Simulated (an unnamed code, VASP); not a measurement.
# How long does HSE06 take for Ga4PN3?

The system is a crystal of composition Ga4PN3. A run at the HSE06 level (8 atoms, 4×4×4 k mesh) needed 2.7 min in the unnamed code, on 4 threads of an Arm Neoverse V1.

Cell: 8 atoms, space group Amm2, edges of 3.353, 5.824 and 5.824 Å, angles of 70.8°, 90° and 90°, 13.43 Å³ per atom. Single points with forces, stress and bands on a path, computed with the unnamed code. Settings: no spin polarisation. Each run used 4 threads of an Arm Neoverse V1.
- PBE (plane waves to 420 eV with PAW; 8×6×6 mesh): 18 s; no gap, pressure 4.8 GPa, largest force 0.109 eV/Å
- r²SCAN (plane waves to 500 eV with PAW; 8×6×6 mesh): 28 s; no gap, pressure 0.0 GPa, largest force 0.046 eV/Å
- HSE06 (plane waves to 420 eV with PAW; 4×4×4 mesh; also fields on a grid): 2.7 min; gap 0.05 eV, pressure 0.2 GPa, largest force 0.075 eV/Å

No ratio to PBE is drawn for r²SCAN or HSE06, since the runs differ in settings.

Starting cell: 8 atoms, space group Amm2, edges of 3.390, 5.891 and 5.891 Å, angles of 70.8°, 90° and 90°, 13.89 Å³ per atom. Relaxation of cell and atoms, computed with VASP 6.6.1. Settings: plane waves to 600 eV with PAW (Ga_d, N, P); an 8×4×4 k mesh; no spin polarisation; r²SCAN. Result: relaxed volume 13.47 Å³/atom, gap 0.14 eV.

The HSE06 run was launched with `dft run input.yaml --threads 4 --pin off --max-ram 6451MiB --backend cpu --events-out ev --progress --plain --runs-dir out`.

Times are wall-clock times, each measured once on a host shared with other jobs, which makes it rough. The times of the unnamed code are those of a development build of December 2026. Gaps are read on the k mesh, which can miss the band edges. The results hold for the settings shown, and need not be converged.
